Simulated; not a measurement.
C2H5NaSi: results and run times by method

C2H5NaSi has 9 atoms, and is taken here as neutral and with spin multiplicity 1. A run at the r²SCAN-D4/def2-SVP level (86 basis functions) needed 2.1 s, on 2 threads of an Arm Neoverse V1.

Neighbour distances include: Na–Si 2.84 Å, Si–C 1.88 Å, Na–C 2.65 to 2.75 Å, C–C 1.33 Å. Single points, computed with an electronic-structure code. Each one ran with 2 threads of an Arm Neoverse V1.

Method     Basis                    Energy (hartree)  Wall time  Notes
r²SCAN-D4  def2-SVP (86 functions)  −530.52474        2.1 s      no search from other starts
HF         STO-3G (33 functions)    −522.94655        0.12 s

No ratio is drawn from the two times, since the runs differ in settings.

The r²SCAN-D4/def2-SVP run was launched with:
    dft run input.yaml --threads 2 --pin off --max-ram 4350MiB --events-out events.jsonl --progress --plain --runs-dir runs

Each time is the wall time of a single run on a shared host, where other jobs can slow it. The program was a development build of December 2026, and later builds may differ in speed. Unless noted, its times include a search for a lower state from other starts. Results belong to these settings; their convergence is not shown here.
